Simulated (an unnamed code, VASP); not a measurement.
# How long does HSE06 take for MgHg3Te4?

The system is a crystal of composition MgHg3Te4. A run at the HSE06 level (8 atoms, 2×2×2 k mesh) needed 32 s in the unnamed code, on one NVIDIA H100 GPU and 2 threads of an AMD EPYC 7R13 (Zen 3).

Cell: 8 atoms, space group P-43m, edges of 6.546 Å, angles of 90°, 35.06 Å³ per atom. Single points with forces, stress and bands on a path, run with the unnamed code. Settings: no spin polarisation.
- PBE (plane waves to 420 eV with PAW; 4×4×4 mesh; also fields on a grid): 27 s on 2 threads of an AMD EPYC 7R13 (Zen 3); no gap, pressure 1.2 GPa, largest force 0.042 eV/Å
- r²SCAN (plane waves to 500 eV with PAW; 4×4×4 mesh): 16 s on 2 threads of an AMD EPYC 7R13 (Zen 3); gap 0.35 eV, pressure 0.0 GPa, largest force 0.000 eV/Å
- HSE06 (plane waves to 420 eV with PAW; 2×2×2 mesh): 32 s on one NVIDIA H100 GPU and 2 threads of an AMD EPYC 7R13 (Zen 3); gap 0.74 eV, pressure 0.0 GPa, largest force 0.029 eV/Å

No ratio to PBE is drawn for r²SCAN or HSE06, since the runs differ in hardware or settings.

Starting cell: 8 atoms, space group P-43m, edges of 6.618 Å, angles of 90°, 36.23 Å³ per atom. Relaxation of cell and atoms, computed with VASP 6.6.1. Settings: plane waves to 660 eV with PAW (Hg, Mg, Te); a 4×4×4 k mesh; no spin polarisation; r²SCAN with 1 MPI rank on an AMD EPYC (Zen 5). Result: relaxed volume 35.11 Å³/atom, gap 0.33 eV.

r²SCAN includes a first relaxation with PBE.

Each step of the r²SCAN (VASP) run was launched with `mpirun -np 1 vasp_std > vasp.out`.

Each time is the wall time of a single run on a host shared with other jobs, which makes it rough. Other jobs may have used the GPU too. The times of the unnamed code are those of a development build of December 2026. Gaps are read on the k mesh, which can miss the band edges. Results belong to these settings; their convergence is not shown here.
